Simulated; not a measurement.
# How long does CCSD(T) take for C2H3FO3S?

C2H3FO3S (SMILES O=S1OCC(F)O1) has 10 atoms, and is taken here as neutral and with spin multiplicity 1. A run at the CCSD(T)/def2-SVP level (117 basis functions) needed 26 s, on 2 threads of an Arm Neoverse V1. Every run below took under a minute.

Neighbour distances include: S–O 1.46 to 1.73 Å, C–F 1.37 Å, C–O 1.39 to 1.42 Å, C–C 1.53 Å. Single points, run with an electronic-structure code. Hardware for each run: 2 threads of an Arm Neoverse V1.

| Method | Basis | Energy (hartree) | Correlation energy (hartree) | HOMO–LUMO gap (eV) | Dipole (D) | Wall time | Notes |
| --- | --- | --- | --- | --- | --- | --- | --- |
| PBE0 | def2-SVPD (183 functions) | −800.71433 | – | 7.30 | 3.95 | 8.4 s | also forces |
| MP2 | def2-TZVPP (270 functions) | −800.63343 | −1.46700 | – | – | 10 s | 11 frozen orbitals |
| CCSD(T) | def2-SVP (117 functions) | −799.70276 | −1.20954 | – | – | 26 s | 11 frozen orbitals |

No ratio to PBE0/def2-SVPD is drawn for MP2/def2-TZVPP or CCSD(T)/def2-SVP, since the runs differ in settings.

Another geometry was used too. Neighbour distances include: S–O 1.42 to 1.71 Å, C–F 1.38 Å, C–O 1.36 to 1.40 Å, C–C 1.55 Å. Single point, computed with an electronic-structure code. Settings: def2-SVP (117 functions); no search from other starts. r²SCAN-D4 took 2.6 s on 2 threads of an Arm Neoverse V1. Result: energy −801.00602 hartree.

The CCSD(T)/def2-SVP run was launched with `dft run input.yaml --threads 2 --pin off --max-ram 4350MiB --events-out events.jsonl --progress --plain --runs-dir runs`.

Times are wall-clock times, each measured once on a host shared with other jobs, which makes it rough. The program was a development build of December 2026, and later builds may differ in speed. Unless noted, its times include a search for a lower state from other starts. The results hold for the settings shown, and need not be converged.
